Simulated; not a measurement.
# CH7B2GaO at 12 levels of theory: results, times and hardware

CH7B2GaO (SMILES [BH2][Ga]([CH3])[BH]O) has 12 atoms, and is taken here as neutral and with spin multiplicity 1. A run at the CCSD(T)/def2-TZVPP level (270 basis functions) finished in 2.7 min, on 4 threads of an Intel Xeon Platinum 8488C (Sapphire Rapids). Every run below took under five minutes.

Neighbour distances include: Ga–C 2.00 Å, Ga–B 2.06 to 2.15 Å, B–O 1.35 Å, O–H 0.96 Å. Single points, run with an electronic-structure code. Hardware for each run: 4 threads of an Intel Xeon Platinum 8488C (Sapphire Rapids).

| Method | Basis | Energy (hartree) | Correlation energy (hartree) | HOMO–LUMO gap (eV) | Dipole (D) | Wall time | Notes |
| --- | --- | --- | --- | --- | --- | --- | --- |
| BLYP-D4 | def2-TZVPP (270 functions) | −2092.16148 | – | 2.62 | – | 1.9 s |  |
| revPBE-D4 | def2-TZVPP (270 functions) | −2091.97187 | – | 2.64 | – | 1.6 s |  |
| B97M-V | def2-TZVPP (270 functions) | −2091.77028 | – | 3.02 | – | 6.0 s |  |
| r²SCAN-D4 | def2-TZVPP (270 functions) | −2092.03201 | – | 3.07 | 1.53 | 3.6 s | also forces |
| HF | cc-pVTZ (261 functions) | −2089.50639 | – | – | – | 1.4 s |  |
| CAM-B3LYP-D4 | def2-TZVPP (270 functions) | −2092.18285 | – | 6.92 | – | 3.4 s |  |
| HSE06-D4 | def2-TZVPP (270 functions) | −2091.67670 | – | 3.81 | – | 3.8 s |  |
| PBE0-D4 | def2-TZVPP (270 functions) | −2091.68784 | – | 4.58 | – | 2.5 s |  |
| PBE-QIDH | def2-TZVPP (270 functions) | −2091.31918 | – | – | – | 5.5 s | 13 frozen orbitals |
| MP2 | def2-QZVPP (527 functions) | −2090.66111 | −1.13802 | – | – | 26 s | 13 frozen orbitals |
| RPA@PBE | def2-TZVPP (270 functions) | −2090.81616 | −1.41199 | – | – | 5.5 s | 13 frozen orbitals |
| CCSD(T) | def2-TZVPP (270 functions) | −2090.39741 | −0.92217 | – | – | 2.7 min | 13 frozen orbitals |

At the same numerical settings on the same kind of machine, PBE-QIDH/def2-TZVPP took about 2.9 times as long as BLYP-D4/def2-TZVPP, RPA@PBE/def2-TZVPP about 2.9 times and CCSD(T)/def2-TZVPP about 84 times. No ratio to BLYP-D4/def2-TZVPP is drawn for r²SCAN-D4/def2-TZVPP or MP2/def2-QZVPP, since the runs differ in settings.

The CCSD(T)/def2-TZVPP run was launched with `dft run in.yaml --threads 4 --pin off --events-out ev --progress --plain --max-ram 10444MiB`.

Each time is the wall time of a single run on a shared host, where other jobs can slow it. The program was a development build of December 2026, and later builds may differ in speed. Unless noted, its times include a search for a lower state from other starts. Results belong to these settings; their convergence is not shown here.
